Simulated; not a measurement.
# Timings for CHF2: PBE, B3LYP and more

CHF2 has 4 atoms, and is taken here with a charge of +1 and with spin multiplicity 1. A run at the B3LYP-D4/def2-TZVPP level (107 basis functions) took 0.70 s, on 2 threads of an Arm Neoverse V2.

Neighbour distances: C–F 1.19 Å, C–H 1.12 Å. No bond of normal length joins CHF and F, which come within 1.79 Å. Single points, computed with an electronic-structure code. Settings: def2-TZVPP (107 functions). Hardware for each run: 2 threads of an Arm Neoverse V2.
- PBE-D4: 1.9 s; energy −237.59937 hartree
- r²SCAN-D4: 1.4 s; energy −237.71053 hartree
- B3LYP-D4: 0.70 s; energy −237.80748 hartree
- PBE0-D4: 0.85 s; energy −237.55684 hartree, HOMO–LUMO gap 3.12 eV
- ωB97M-V: 2.4 s; energy −237.72054 hartree

At the same numerical settings on the same kind of machine, r²SCAN-D4 took about 0.74 times as long as PBE-D4, and ωB97M-V about 1.2 times. A ratio under one can come from fewer iterations or a quieter host. No ratio to PBE-D4 is drawn for B3LYP-D4 or PBE0-D4, because of a very short run.

The B3LYP-D4 run was launched with `dft run in.yaml --threads 2 --pin off --events-out ev --progress --plain --max-ram 4352MiB`.

Times are wall-clock times, each measured once on a host shared with other jobs, which makes it rough. The times of the program are those of a development build of December 2026. Unless noted, its times include a search for a lower state from other starts. The results hold for the settings shown, and need not be converged.
